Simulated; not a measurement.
# The cost of calculations on Zr31InO63

The system is a supercell of composition Zr31InO63 with a charge of −1 per cell. A run at the HSE06 level (95 atoms, 1×1×1 k mesh) finished in 5.4 min, on 8 threads of an Intel Xeon at 2.5 GHz (Skylake/Cascade Lake), building on an earlier run. Every run below took under ten minutes.

Cell: 95 atoms, edges of 10.379, 10.483 and 10.758 Å, angles of 90°, 99.7° and 90°, 12.15 Å³ per atom. Single points with forces, run with an electronic-structure code. Settings: no spin polarisation. Each run used 8 threads of an Intel Xeon at 2.5 GHz (Skylake/Cascade Lake).

| Method | Basis | k mesh | Gap (eV) | Largest force (eV/Å) | Wall time | Notes |
| --- | --- | --- | --- | --- | --- | --- |
| PBE | PAW (an earlier set), 420 eV | 2×2×2 shifted | 2.40 | 0.052 | 2.3 min | started from an earlier run; also populations and analysis of states |
| r²SCAN | PAW (an earlier set), 500 eV | 1×1×1 | 2.70 | 0.260 | 38 s |  |
| HSE06 | PAW (an earlier set), 420 eV | 1×1×1 | 3.40 | 0.361 | 5.4 min | started from an earlier run; also populations and analysis of states |

No ratio to PBE is drawn for r²SCAN or HSE06, since the runs differ in settings.

The HSE06 run was launched with `dft run input.yaml --threads 8 --pin off --max-ram 19783MiB --backend cpu --events-out ev --progress --plain --runs-dir out`.

Each time is the wall time of a single run on a host shared with other jobs, which makes it rough. The times of the program are those of a development build of December 2026. Gaps lie between the cell's highest filled and lowest empty level on the k mesh. Results belong to these settings; their convergence is not shown here.
